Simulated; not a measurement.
Timings for Si2H7OF: PBE, CCSD(T) and more

Si2H7OF has 11 atoms, and is taken here as neutral and with spin multiplicity 1. A run at the CCSD(T)/def2-TZVPP level (244 basis functions) took 96 s, on 4 threads of an Arm Neoverse V2.

Neighbour distances: Si–Si 2.34 Å, Si–F 1.62 Å, Si–H 1.48 to 1.49 Å, O–H 0.96 Å. No bond of normal length joins Si2H5F and H2O, which come within 2.22 Å. The geometry need not be a minimum. Single points, computed with an electronic-structure code. Each one ran with 4 threads of an Arm Neoverse V2.

Method     Basis                       Energy (hartree)  Correlation energy (hartree)  HOMO–LUMO gap (eV)  Wall time  Notes
LDA        def2-TZVPP (244 functions)  −754.85083        –                             –                   0.95 s
PBE-D4     def2-TZVPP (244 functions)  −757.92907        –                             –                   1.4 s
B97M-V     def2-TZVPP (244 functions)  −758.20440        –                             –                   5.5 s
r²SCAN-D4  def2-TZVPP (244 functions)  −758.27924        –                             –                   2.6 s
HF         STO-3G (35 functions)       −747.13535        –                             –                   0.10 s
B3LYP-D4   def2-TZVPP (244 functions)  −758.47744        –                             –                   1.8 s
PBE0-D4    def2-TZVPP (244 functions)  −757.99135        –                             7.52                2.0 s
ωB97M-V    def2-TZVPP (244 functions)  −758.30195        –                             –                   5.5 s
PBE-QIDH   def2-TZVPP (244 functions)  −757.79742        –                             –                   3.7 s      12 frozen orbitals
MP2        def2-QZVPP (464 functions)  −757.26213        −0.83501                      –                   17 s       12 frozen orbitals
RPA@PBE    def2-TZVPP (244 functions)  −757.63874        −1.29838                      –                   3.6 s      12 frozen orbitals
CCSD(T)    def2-TZVPP (244 functions)  −757.24216        −0.84186                      –                   96 s       12 frozen orbitals

With matching settings and hardware, PBE-QIDH/def2-TZVPP took about 2.6 times as long as PBE-D4/def2-TZVPP, RPA@PBE/def2-TZVPP about 2.5 times and CCSD(T)/def2-TZVPP about 66 times. No ratio to PBE-D4/def2-TZVPP is drawn for MP2/def2-QZVPP, since the runs differ in settings.

The CCSD(T)/def2-TZVPP run was launched with:
    dft run in.yaml --threads 4 --pin off --events-out ev --progress --plain --max-ram 9574MiB

Each time is the wall time of a single run on a host shared with other jobs, which makes it rough. The program was a development build of December 2026, and later builds may differ in speed. Unless noted, its times include a search for a lower state from other starts. The results hold for the settings shown, and need not be converged.
